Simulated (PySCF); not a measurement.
# How long does PBE0 take for C4H12AsB?

C4H12AsB (SMILES CB[AsH]CCC) has 18 atoms, and is taken here as neutral and with spin multiplicity 1. An NMR calculation at the PBE0/pcSseg-1 level (186 basis functions) took 39 s in PySCF, on 1 thread of an Intel Xeon at 2.7 GHz.

Neighbour distances include: C–As 2.00 Å, B–As 2.00 Å, C–C 1.52 Å, B–C 1.57 Å. NMR calculation, computed with PySCF 2.14.0 (with in-house routines). Settings: pcSseg-1 (186 functions); density fitting. B97-2 took 20 s on 1 thread of an Intel Xeon 6975P-C (Granite Rapids). Result: mean C shielding 163.2 ppm, mean H shielding 29.50 ppm, HOMO–LUMO gap 5.34 eV.

Another geometry was used too. Neighbour distances include: C–As 2.02 Å, B–As 1.96 Å, C–C 1.50 to 1.59 Å, B–C 1.62 Å. The geometry need not be a minimum. NMR calculation, run with PySCF 2.14.0 (with in-house routines). Settings: pcSseg-1 (186 functions); density fitting. PBE0 took 39 s on 1 thread of an Intel Xeon at 2.7 GHz. Result: mean C shielding 167.3 ppm, mean H shielding 29.74 ppm, HOMO–LUMO gap 5.51 eV.

Times are wall-clock times, each measured once on a shared host, where other jobs can slow it. Results belong to these settings; their convergence is not shown here.
